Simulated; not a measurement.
# Mo3Cu: results and run times by method

The system is a crystal of composition Mo3Cu. A relaxation of cell and atoms at the r²SCAN level (4 atoms, 4×4×4 k mesh) needed 12 s, on 1 thread of an Intel Xeon 6975P-C (Granite Rapids). Every run below took under a minute.

Starting cell: 4 atoms, space group Pm-3m, edges of 3.818 Å, angles of 90°, 13.92 Å³ per atom. Relaxations of cell and atoms, computed with an electronic-structure code. Settings: a 4×4×4 k mesh; no spin polarisation.
- PBE (plane waves to 420 eV with PAW): 7.7 s on 1 thread of an Arm Neoverse V2; relaxed volume 14.81 Å³/atom, no gap
- r²SCAN (plane waves to 500 eV with PAW): 12 s on 1 thread of an Intel Xeon 6975P-C (Granite Rapids); relaxed volume 14.60 Å³/atom, no gap

No ratio is drawn from the two times, since the runs differ in hardware and settings.

The r²SCAN run was launched with `dft run input.yaml --threads 1 --pin off --max-ram 2560MiB --backend cpu --events-out ev --progress --plain --runs-dir out`.

Each time is the wall time of a single run on a host shared with other jobs, which makes it rough. The program was a development build of December 2026, and later builds may differ in speed. The results hold for the settings shown, and need not be converged.
